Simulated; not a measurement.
# What PBEsol and HSE06 cost for HfSi47C48

The system is a supercell of composition HfSi47C48 with a charge of +1 per cell. A run at the HSE06 level (96 atoms, 1×1×1 shifted k mesh) finished in 15 min, on 7 threads of an Arm Neoverse V2.

Cell: 96 atoms, edges of 9.234, 10.663 and 10.076 Å, angles of 90°, 10.33 Å³ per atom. Single point with forces, populations and analysis of states, run with an electronic-structure code. Settings: plane waves to 420 eV with PAW; a 1×1×1 shifted k mesh; spin-polarised; symmetry off. HSE06 took 15 min on 7 threads of an Arm Neoverse V2. Result: largest force 0.127 eV/Å.

At one k point in this cell, the results of HSE06 may be off.

Starting cell: 96 atoms, edges of 9.234, 10.663 and 10.076 Å, angles of 90°, 10.33 Å³ per atom. Its atoms' positions may differ from those above. Relaxation of the atoms, computed with an electronic-structure code. Further output: populations. Settings: plane waves to 420 eV with PAW; a 1×1×1 shifted k mesh; spin-polarised; symmetry off. PBEsol took 2.6 min on 7 threads of an Arm Neoverse V2. Result: gap 0.04 eV, net moment 0.76 μB.

The HSE06 run was launched with `dft run in.yaml --threads 7 --pin off --max-ram 26600MiB --runs-dir r --events-out ev --progress --plain`.

Times are wall-clock times, each measured once on a host shared with other jobs, which makes it rough. The times of the program are those of a development build of December 2026. With spin, its times can include a search for a lower state. Gaps lie between the cell's highest filled and lowest empty level on the k mesh. The results hold for the settings shown, and need not be converged.
